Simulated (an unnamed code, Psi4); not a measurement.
How long does PBE0 take for AlSiNH7?

AlSiNH7 has 10 atoms, and is taken here as neutral and with spin multiplicity 2. A run at the PBE0-D4/def2-TZVP level (147 basis functions) needed 34 s in Psi4, on 1 thread of an AMD EPYC 7R43 (Zen 3).

Neighbour distances include: Si–N 1.79 Å, Al–N 2.07 Å, Si–H 1.48 to 1.49 Å, Al–H 1.60 to 1.61 Å. Single point, computed with Psi4 1.11. Settings: def2-TZVP (147 functions); unrestricted; density fitting. PBE0-D4 took 34 s on 1 thread of an AMD EPYC 7R43 (Zen 3). Result: energy −590.54747 hartree, dipole 3.40 D.

Another geometry was used too. Neighbour distances include: Si–N 1.77 Å, Al–N 1.89 Å, Si–H 1.48 to 1.49 Å, Al–H 1.59 to 1.72 Å. Single point, computed with the unnamed code. Settings: def2-SVP (85 functions); unrestricted HF. Result: energy −589.12035 hartree.

The PBE0-D4/def2-TZVP run was launched with:
    psi4 alh7nsi.in alh7nsi.out -n 1

Times are wall-clock times, each measured once on a host shared with other jobs, which makes it rough. Results belong to these settings; their convergence is not shown here.
